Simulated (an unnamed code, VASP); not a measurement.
# The cost of calculations on RbSrCl3

The system is a crystal of composition RbSrCl3. A relaxation of cell and atoms at the r²SCAN+rVV10 level (10 atoms, 6×6×4 k mesh) finished in 78 s in the unnamed code, on 4 threads of an Arm Neoverse V2.

Starting cell: 10 atoms, space group P6_3/mmc, edges of 7.350, 7.350 and 7.362 Å, angles of 90°, 90° and 120°, 34.44 Å³ per atom. Relaxation of cell and atoms, computed with the unnamed code. Further output: fields on a grid. Settings: plane waves to 500 eV with PAW; a 6×6×4 k mesh; no spin polarisation. r²SCAN+rVV10 took 78 s on 4 threads of an Arm Neoverse V2. Result: relaxed volume 34.05 Å³/atom, gap 4.96 eV.

The cell is the same as at the start above. Single point with forces and stress, run with VASP 6.6.1. Settings: plane waves to 500 eV with PAW (Cl, Rb_sv, Sr_sv); a 6×6×6 k mesh; no spin polarisation; PBEsol. Result: gap 4.29 eV, pressure 0.1 GPa, largest force 0.033 eV/Å.

The r²SCAN+rVV10 run was launched with `dft run input.yaml --threads 4 --pin off --max-ram 4608MiB --backend cpu --events-out ev --progress --plain --runs-dir out`.

Times are wall-clock times, each measured once on a shared host, where other jobs can slow it. The times of the unnamed code are those of a development build of December 2026. Gaps are read on the k mesh, which can miss the band edges. The results hold for the settings shown, and need not be converged.
